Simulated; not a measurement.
# BGe18H28: results and run times by method

BGe18H28 has 47 atoms, and is taken here with a charge of +1 and with spin multiplicity 1. A run at the PBE0-D4/def2-TZVP level (1063 basis functions) needed 16 s, on one NVIDIA H100 GPU and 11 threads of an AMD EPYC 7R13 (Zen 3). Every run below took under a minute.

Neighbour distances: Ge–Ge 2.44 to 2.49 Å, B–Ge 2.07 to 2.13 Å, Ge–H 1.55 to 1.56 Å. Single points, run with an electronic-structure code. Settings: def2-TZVP (1063 functions); no search from other starts; density fitting. Each run used one NVIDIA H100 GPU and 11 threads of an AMD EPYC 7R13 (Zen 3).

| Method | Energy (hartree) | HOMO–LUMO gap (eV) | Wall time | Notes |
| --- | --- | --- | --- | --- |
| PBE-D4 | −37422.16808 | 0.25 | 9.0 s | started from an earlier run |
| PBE0-D4 | −37423.16085 | 1.48 | 16 s |  |
| r²SCAN0-D4 | −37427.34725 | 1.54 | 16 s | started from an earlier run |

No ratio to PBE-D4 is drawn for PBE0-D4 or r²SCAN0-D4, because of different settings or a start from an earlier run.

The PBE0-D4 run was launched with `dft run in.yaml --threads 11 --pin off --events-out ev --progress --plain --max-ram 174080MiB --backend cuda --devices 0, --max-vram 75GiB`.

Each time is the wall time of a single run on a host shared with other jobs, which makes it rough. The program was a development build of December 2026, and later builds may differ in speed. Results belong to these settings; their convergence is not shown here.
